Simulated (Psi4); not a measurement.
# C2H2BN: results and run times by method

C2H2BN (SMILES B[C]C#N) has 6 atoms, and is taken here as neutral and with spin multiplicity 3, which need not be its ground state. A run at the B2PLYP/def2-SVPD level (96 basis functions) took 41 s in Psi4, on 1 thread of an Intel Xeon Platinum 8375C (Ice Lake).

Neighbour distances: C–N 1.19 Å, C–C 1.30 Å, B–C 1.47 Å, B–H 1.17 Å. Single points, run with Psi4 1.11. Settings: unrestricted.

| Method | Basis | Energy (hartree) | Dipole (D) | Wall time | Hardware | Notes |
| --- | --- | --- | --- | --- | --- | --- |
| BLYP | aug-cc-pVDZ (110 functions) | −156.84498 | 2.21 | 32 s | 1 thread, Intel Xeon Platinum 8581C (Emerald Rapids) | also forces |
| HF | def2-SVP (66 functions) | −155.82460 | 2.39 | 2.6 s | 1 thread, Intel Xeon 6975P-C (Granite Rapids) |  |
| B3LYP | 6-31G* (64 functions) | −156.88407 | 2.12 | 9.9 s | 1 thread, AMD EPYC 9R45 (Zen 5) | Cartesian functions |
| PBE0 | def2-SVP (66 functions) | −156.55890 | 2.16 | 12 s | 1 thread, Intel Xeon 6975P-C (Granite Rapids) | also forces |
| TPSSh | aug-cc-pVDZ (110 functions) | −156.91258 | 2.26 | 65 s | 1 thread, Intel Xeon 6975P-C (Granite Rapids) | also forces |
| B2PLYP | def2-SVPD (96 functions) | −156.59708 | – | 41 s | 1 thread, Intel Xeon Platinum 8375C (Ice Lake) | 4 frozen orbitals; density fitting for correlation |

No ratio to BLYP/aug-cc-pVDZ is drawn for the higher levels, since the runs differ in hardware and settings. ⟨S²⟩ of the unrestricted determinant reaches 2.33, against 2.00 for a pure spin state.

The B2PLYP/def2-SVPD run was launched with `psi4 job.dat job.out -n 1`.

Each time is the wall time of a single run on a host shared with other jobs, which makes it rough. Results belong to these settings; their convergence is not shown here.
